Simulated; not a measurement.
# C2H8GeO2 at 2 levels of theory: results, times and hardware

C2H8GeO2 has 13 atoms, and is taken here with a charge of +1 and with spin multiplicity 2. A run at the B3LYP5/def2-mTZVPP level (162 basis functions) finished in 3.8 s, on 4 threads of an Arm Neoverse V1. Every run below took under ten seconds.

Neighbour distances: Ge–O 1.81 Å, Ge–C 1.95 Å, O–H 0.98 Å, C–H 1.11 Å. Single points with forces, computed with an electronic-structure code. Settings: def2-mTZVPP (162 functions). Hardware for each run: 4 threads of an Arm Neoverse V1.

| Method | Energy (hartree) | Wall time | Notes |
| --- | --- | --- | --- |
| revPBE-D3(BJ)-ATM | −2308.07542 | 8.5 s | unrestricted |
| B3LYP5 | −2308.06365 | 3.8 s | restricted open-shell; no search from other starts |

No ratio is drawn from the two times, since the runs differ in settings.

The B3LYP5 run was launched with `dft run in.yaml --threads 4 --pin off --events-out ev --progress --plain --max-ram 4787MiB`.

Times are wall-clock times, each measured once on a shared host, where other jobs can slow it. The times of the program are those of a development build of December 2026. Unless noted, its times include a search for a lower state from other starts. The results hold for the settings shown, and need not be converged.
